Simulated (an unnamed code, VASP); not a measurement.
# MgBH5: results and run times by method

The system is a crystal of composition MgBH5. A relaxation of cell and atoms at the r²SCAN+rVV10 level (7 atoms, 8×8×8 k mesh) finished in 26 min in VASP, with 1 MPI rank on an Intel Xeon.

Starting cell: 7 atoms, space group Immm, edges of 4.690 Å, angles of 139.9°, 105.4° and 88.3°, 8.79 Å³ per atom. Relaxation of cell and atoms, run with VASP 6.6.1. Settings: plane waves to 600 eV with PAW (B, H, Mg); an 8×8×8 k mesh; no spin polarisation. r²SCAN+rVV10 took 26 min with 1 MPI rank on an Intel Xeon. Result: relaxed volume 8.77 Å³/atom, gap 0.82 eV.

The time of r²SCAN+rVV10 includes a first step with PBE, which took 47 s.

Starting cell: 7 atoms, space group Immm, edges of 4.971 Å, angles of 139.3°, 106.4° and 87.7°, 10.55 Å³ per atom. Relaxation of cell and atoms, computed with the unnamed code. Settings: plane waves to 420 eV with PAW; an 8×8×8 k mesh; no spin polarisation; PBEsol. Result: relaxed volume 8.79 Å³/atom, gap 0.49 eV.

Each step of the r²SCAN+rVV10 run was launched with `mpirun -np 1 vasp_std > vasp.out`.

Times are wall-clock times, each measured once on a shared host, where other jobs can slow it. Gaps are read on the k mesh, which can miss the band edges. The results hold for the settings shown, and need not be converged.
